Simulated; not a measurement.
# How long does r²SCAN take for PaGe?

The system is a crystal of composition PaGe. A run at the r²SCAN level (2 atoms, 10×10×10 k mesh) needed 14 s, on 2 threads of an Arm Neoverse V2. Every run below took under a minute.

Cell: 2 atoms, space group Pm-3m, edges of 3.529 Å, angles of 90°, 21.97 Å³ per atom. Single points with forces, stress and populations, computed with an electronic-structure code. Settings: spin-polarised. Each run used 2 threads of an Arm Neoverse V2.
- PBE (plane waves to 420 eV with PAW; 6×6×6 mesh): 2.4 s; no gap, pressure 0.0 GPa, net moment 0.74 μB
- r²SCAN (plane waves to 500 eV with PAW; 10×10×10 mesh): 14 s; no gap, pressure 0.5 GPa, net moment 1.01 μB

No ratio is drawn from the two times, since the runs differ in settings.

The r²SCAN run was launched with `dft run input.yaml --threads 2 --pin off --max-ram 3072MiB --backend cpu --events-out ev --progress --plain --runs-dir out`.

Each time is the wall time of a single run on a host shared with other jobs, which makes it rough. The times of the program are those of a development build of December 2026. With spin, its times can include a search for a lower state. Results belong to these settings; their convergence is not shown here.
